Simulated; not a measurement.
# ZrPtTe3 at 2 levels of theory: results, times and hardware

The system is a crystal of composition ZrPtTe3. A relaxation of cell and atoms at the r²SCAN+rVV10 level (5 atoms, 4×4×4 k mesh) needed 67 s, on 2 threads of an Arm Neoverse N1. Every run below took under five minutes.

Starting cell: 5 atoms, space group Pm-3m, edges of 5.172 Å, angles of 90°, 27.67 Å³ per atom. Relaxation of cell and atoms, computed with an electronic-structure code. Further output: fields on a grid. Settings: plane waves to 500 eV with PAW; a 4×4×4 k mesh; no spin polarisation. r²SCAN+rVV10 took 67 s on 2 threads of an Arm Neoverse N1. Result: relaxed volume 28.15 Å³/atom, no gap.

Starting cell: 5 atoms, space group Pm-3m, edges of 5.311 Å, angles of 90°, 29.95 Å³ per atom. Relaxation of cell and atoms, run with an electronic-structure code. Further output: fields on a grid. Settings: plane waves to 420 eV with PAW; a 4×4×4 k mesh; no spin polarisation. PBEsol took 24 s on 2 threads of an Arm Neoverse N1. Result: relaxed volume 27.67 Å³/atom, no gap.

The r²SCAN+rVV10 run was launched with `dft run input.yaml --threads 2 --pin off --max-ram 2211MiB --backend cpu --events-out ev --progress --plain --runs-dir out`.

Each time is the wall time of a single run on a host shared with other jobs, which makes it rough. The times of the program are those of a development build of December 2026. Results belong to these settings; their convergence is not shown here.
